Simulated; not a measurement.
Mg4Se4 at 3 levels of theory: results, times and hardware

Mg4Se4 has 8 atoms, and is taken here with a charge of +1 and with spin multiplicity 2. A run at the PBE0-D4/def2-SVP level (200 basis functions) finished in 55 s, on 4 threads of an Arm Neoverse V2.

Neighbour distances: Mg–Se 2.59 Å, Mg–Mg 3.04 to 3.05 Å. Single points, run with an electronic-structure code. Settings: def2-SVP (200 functions); unrestricted; no search from other starts. Hardware for each run: 4 threads of an Arm Neoverse V2.

Method   Energy (hartree)  Wall time  Notes
PBE-D4   −10403.34376      33 s       started from an earlier run
HF       −10396.53677      25 s       started from an earlier run
PBE0-D4  −10403.71999      55 s

No ratio to PBE-D4 is drawn for PBE0-D4, since the runs differ in settings.

The PBE0-D4 run was launched with:
    dft run in.yaml --threads 4 --pin off --events-out ev --progress --plain --max-ram 4787MiB

Each time is the wall time of a single run on a host shared with other jobs, which makes it rough. The program was a development build of December 2026, and later builds may differ in speed. Results belong to these settings; their convergence is not shown here.
